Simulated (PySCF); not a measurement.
# What mPW1PW91 and PBE0 cost for C5H8OSi

C5H8OSi (SMILES [SiH3]Cc1ccco1) has 15 atoms, and is taken here as neutral and with spin multiplicity 1. An NMR calculation at the PBE0/pcSseg-1 level (166 basis functions) took 81 s in PySCF, on 1 thread of an Intel Xeon at 2.5 GHz. Every run below took under five minutes.

Neighbour distances include: Si–C 1.90 Å, C–O 1.35 Å, C–C 1.36 to 1.48 Å, Si–H 1.49 to 1.50 Å. NMR calculations, run with PySCF 2.14.0 (with in-house routines). Settings: pcSseg-1 (166 functions); density fitting. Each one ran with 1 thread of an Intel Xeon at 2.5 GHz.

| Method | Mean C shielding (ppm) | Mean H shielding (ppm) | HOMO–LUMO gap (eV) | Wall time | Notes |
| --- | --- | --- | --- | --- | --- |
| PBE0 | 76.6 | 26.75 | 6.57 | 81 s | also field gradients and fields on a grid |
| mPW1PW91 | 75.6 | 26.82 | 6.57 | 50 s |  |

No ratio is drawn from the two times, since the runs differ in settings.

Each time is the wall time of a single run on a shared host, where other jobs can slow it. The results hold for the settings shown, and need not be converged.
